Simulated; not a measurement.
# How long does CCSD(T) take for CH2BSe?

CH2BSe (SMILES [CH]=B[SeH]) has 5 atoms, and is taken here as neutral and with spin multiplicity 2. A run at the CCSD(T)/def2-TZVPP level (138 basis functions) took 87 s, on 2 threads of an Arm Neoverse V2. Every run below took under five minutes.

Neighbour distances: B–Se 1.87 Å, B–C 1.35 Å, Se–H 1.47 Å, C–H 1.07 Å. Single points, run with an electronic-structure code. Settings: def2-TZVPP (138 functions); unrestricted. Hardware for each run: 2 threads of an Arm Neoverse V2.
- PBE-D4: 4.7 s; energy −2465.18291 hartree
- r²SCAN-D4: 11 s; energy −2465.58415 hartree
- B3LYP-D4: 5.5 s; energy −2465.68251 hartree
- PBE0-D4: 6.5 s; energy −2465.26591 hartree
- ωB97M-V: 31 s; energy −2465.46609 hartree
- CCSD(T) (11 frozen orbitals): 87 s; energy −2464.03998 hartree, correlation energy −0.54143 hartree

No ratio to PBE-D4 is drawn for the higher levels, because of different settings or searches for a lower state.

The CCSD(T) run was launched with `dft run in.yaml --threads 2 --pin off --events-out ev --progress --plain --max-ram 4352MiB`.

Each time is the wall time of a single run on a host shared with other jobs, which makes it rough. The program was a development build of December 2026, and later builds may differ in speed. Unless noted, its times include a search for a lower state from other starts. Results belong to these settings; their convergence is not shown here.
